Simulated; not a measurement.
# The cost of calculations on CdSe2

The system is a crystal of composition CdSe2. A relaxation of cell and atoms at the r²SCAN level (12 atoms, 4×4×4 k mesh) finished in 4.9 min, on 1 thread of an Arm Neoverse V1. Every run below took under ten minutes.

Starting cell: 12 atoms, space group Pa-3, edges of 6.747 Å, angles of 90°, 25.59 Å³ per atom. Relaxations of cell and atoms, computed with an electronic-structure code. Settings: a 4×4×4 k mesh; no spin polarisation.

| Method | Basis | Relaxed volume (Å³/atom) | Gap (eV) | Wall time | Hardware |
| --- | --- | --- | --- | --- | --- |
| PBE-D3(BJ) | PAW, 420 eV | 24.34 | 0.74 | 2.4 min | 1 thread, Arm Neoverse V1 |
| PBEsol | PAW, 420 eV | 24.01 | 0.66 | 34 s | 4 threads, Arm Neoverse V1 |
| r²SCAN | PAW, 500 eV | 24.83 | 1.11 | 4.9 min | 1 thread, Arm Neoverse V1 |

No ratio to PBE-D3(BJ) is drawn for r²SCAN, since the runs differ in settings.

The r²SCAN run was launched with `dft run input.yaml --threads 1 --pin off --max-ram 2560MiB --backend cpu --events-out ev --progress --plain --runs-dir out`.

Each time is the wall time of a single run on a host shared with other jobs, which makes it rough. The times of the program are those of a development build of December 2026. Gaps are read on the k mesh, which can miss the band edges. The results hold for the settings shown, and need not be converged.
